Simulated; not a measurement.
# What HF and r²SCAN cost for C3H4CaLi

C3H4CaLi (SMILES C[C]1[LiH]2[Ca][C]21) has 9 atoms, and is taken here as neutral and with spin multiplicity 2. A run at the r²SCAN-D4/def2-SVP level (95 basis functions) took 4.5 s, on 2 threads of an Arm Neoverse V1. Every run below took under ten seconds.

Neighbour distances include: Ca–C 2.35 Å, Li–Ca 2.96 Å, C–C 1.22 to 1.46 Å, Li–C 2.15 to 2.35 Å. Single points, computed with an electronic-structure code. Settings: unrestricted. Each one ran with 2 threads of an Arm Neoverse V1.
- r²SCAN-D4 (def2-SVP, 95 functions; no search from other starts): 4.5 s; energy −801.43510 hartree
- HF (STO-3G, 37 functions): 0.42 s; energy −791.75520 hartree

No ratio is drawn from the two times, since the runs differ in settings.

The r²SCAN-D4/def2-SVP run was launched with `dft run input.yaml --threads 2 --pin off --max-ram 4350MiB --events-out events.jsonl --progress --plain --runs-dir runs`.

Each time is the wall time of a single run on a shared host, where other jobs can slow it. The times of the program are those of a development build of December 2026. Unless noted, its times include a search for a lower state from other starts. Results belong to these settings; their convergence is not shown here.
